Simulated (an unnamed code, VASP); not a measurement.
# What PBEsol and r²SCAN cost for W4Re4

The system is an interface cell of composition W4Re4. A run at the r²SCAN level (8 atoms, 15×15×2 k mesh) needed 74 min in VASP, with 1 MPI rank on an Intel Xeon (Emerald Rapids).

Cell: 8 atoms, edges of 2.753, 2.753 and 24.013 Å, angles of 90°, 56.6° and 120°. Single point with forces, stress and fields on a grid, run with VASP 6.6.1. Settings: plane waves to 580 eV with PAW (Re, W_sv); a 15×15×2 k mesh; no spin polarisation. r²SCAN took 74 min with 1 MPI rank on an Intel Xeon (Emerald Rapids). Result: no gap, largest force 0.039 eV/Å.

The time of r²SCAN includes a first step with PBE, which took 30 min.

Another structure of this composition, at the start: 8 atoms, edges of 2.753, 2.753 and 24.398 Å, angles of 90°, 55.6° and 120°. Relaxation of the atoms and part of the cell, run with the unnamed code. Further output: populations. Settings: plane waves to 500 eV with PAW; a 15×15×2 k mesh; no spin polarisation; r²SCAN. Result: no gap.

Another structure of this composition: 8 atoms, edges of 2.827, 2.827 and 23.781 Å, angles of 90°, 55° and 120°. Single point with forces and stress, run with VASP 6.6.1. Settings: plane waves to 520 eV with PAW (Re, W_sv); a 12×12×2 k mesh; no spin polarisation. PBEsol took 30 min with 1 MPI rank on an AMD EPYC (Zen 5). Result: no gap, largest force 0.041 eV/Å.

Each step of the r²SCAN (VASP) run was launched with `mpirun -np 1 vasp_std > vasp.out`.

Each time is the wall time of a single run on a shared host, where other jobs can slow it. The unnamed code was a development build of December 2026. The results hold for the settings shown, and need not be converged.
